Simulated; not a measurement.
# The cost of calculations on Al2H4I2

Al2H4I2 has 8 atoms, and is taken here with a charge of +1 and with spin multiplicity 2. A run at the CCSD(T)/def2-SVP level (108 basis functions) needed 40 s, on 4 threads of an Arm Neoverse V2, building on an earlier run.

Neighbour distances: Al–I 2.70 Å, Al–H 1.59 Å. Single points, run with an electronic-structure code. Settings: unrestricted; no search from other starts; core potential; started from an earlier run. Each one ran with 4 threads of an Arm Neoverse V2.

| Method | Basis | Energy (hartree) | Correlation energy (hartree) | Wall time | Notes |
| --- | --- | --- | --- | --- | --- |
| PBE-D4 | def2-TZVP (198 functions) | −1082.17976 | – | 4.0 s |  |
| r²SCAN-D4 | def2-TZVP (198 functions) | −1082.65262 | – | 10 s |  |
| PBE0-D4 | def2-TZVP (198 functions) | −1082.26621 | – | 8.0 s |  |
| CCSD(T) | def2-SVP (108 functions) | −1079.50608 | −0.42644 | 40 s | 18 frozen orbitals |

No ratio to PBE-D4/def2-TZVP is drawn for r²SCAN-D4/def2-TZVP, PBE0-D4/def2-TZVP or CCSD(T)/def2-SVP, because of different settings or a start from an earlier run. The T1 diagnostic reaches 0.054, so coupled cluster is less dependable here than usual.

The CCSD(T)/def2-SVP run was launched with `dft run in.yaml --threads 4 --pin off --events-out ev --progress --plain --max-ram 3916MiB`.

Each time is the wall time of a single run on a host shared with other jobs, which makes it rough. The program was a development build of December 2026, and later builds may differ in speed. The results hold for the settings shown, and need not be converged.
